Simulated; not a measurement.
# What PBE and HSE06 cost for CsLiCl2

The system is a crystal of composition CsLiCl2. A run at the HSE06 level (8 atoms, 4×4×2 k mesh) took 82 s, on 4 threads of an Arm Neoverse V2.

Cell: 8 atoms, space group P4/nmm, edges of 4.909, 4.909 and 9.473 Å, angles of 90°, 28.54 Å³ per atom. Single points with forces and stress, run with an electronic-structure code. Settings: no spin polarisation.
- PBE (plane waves to 420 eV with PAW; 6×6×4 mesh; also bands on a path and fields on a grid): 8.0 s on 4 threads of an Arm Neoverse V2; gap 5.23 eV, pressure 0.6 GPa, largest force 0.045 eV/Å
- r²SCAN (plane waves to 500 eV with PAW; 4×4×2 mesh): 6.2 s on 2 threads of an Arm Neoverse V2; gap 5.90 eV, pressure 0.0 GPa, largest force 0.003 eV/Å
- HSE06 (plane waves to 420 eV with PAW; 4×4×2 mesh; also bands on a path and fields on a grid): 82 s on 4 threads of an Arm Neoverse V2; gap 6.48 eV, pressure 0.2 GPa, largest force 0.034 eV/Å
- PBE0 (plane waves to 420 eV with PAW; 4×4×2 mesh; also bands on a path and fields on a grid): 83 s on 4 threads of an Arm Neoverse V2; gap 7.21 eV, pressure 0.2 GPa, largest force 0.029 eV/Å

No ratio to PBE is drawn for r²SCAN, HSE06 or PBE0, since the runs differ in hardware or settings.

Starting cell: 8 atoms, space group P4/nmm, edges of 4.838, 4.838 and 9.377 Å, angles of 90°, 27.43 Å³ per atom. Relaxation of cell and atoms, run with an electronic-structure code. Settings: plane waves to 500 eV with PAW; a 6×6×4 k mesh; no spin polarisation. r²SCAN+rVV10 took 47 s on 2 threads of an AMD EPYC 7R13 (Zen 3). Result: relaxed volume 27.67 Å³/atom, gap 5.93 eV.

The HSE06 run was launched with `dft run input.yaml --threads 4 --pin off --max-ram 5529MiB --backend cpu --events-out ev --progress --plain --runs-dir out`.

Each time is the wall time of a single run on a shared host, where other jobs can slow it. The times of the program are those of a development build of December 2026. Gaps are read on the k mesh, which can miss the band edges. Results belong to these settings; their convergence is not shown here.
